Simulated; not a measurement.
# How long does r²SCAN take for C3H11GeNSi?

C3H11GeNSi (SMILES C[CH]1C[N]([SiH3])[GeH2]1) has 17 atoms, and is taken here as neutral and with spin multiplicity 1. A run at the r²SCAN-D4/def2-SVP level (161 basis functions) took 3.0 s, on 4 threads of an Arm Neoverse V1. Every run below took under ten seconds.

Neighbour distances include: Ge–N 1.84 Å, Ge–C 2.01 Å, Si–N 1.72 Å, C–N 1.46 Å. Single points, computed with an electronic-structure code. Each run used 4 threads of an Arm Neoverse V1.
- r²SCAN-D4 (def2-SVP, 161 functions; no search from other starts): 3.0 s; energy −2541.55444 hartree
- HF (STO-3G, 58 functions): 0.30 s; energy −2509.76048 hartree

No ratio is drawn from the two times, since the runs differ in settings.

The r²SCAN-D4/def2-SVP run was launched with `dft run input.yaml --threads 4 --pin off --max-ram 7830MiB --events-out events.jsonl --progress --plain --runs-dir runs`.

Times are wall-clock times, each measured once on a shared host, where other jobs can slow it. The program was a development build of December 2026, and later builds may differ in speed. Unless noted, its times include a search for a lower state from other starts. The results hold for the settings shown, and need not be converged.
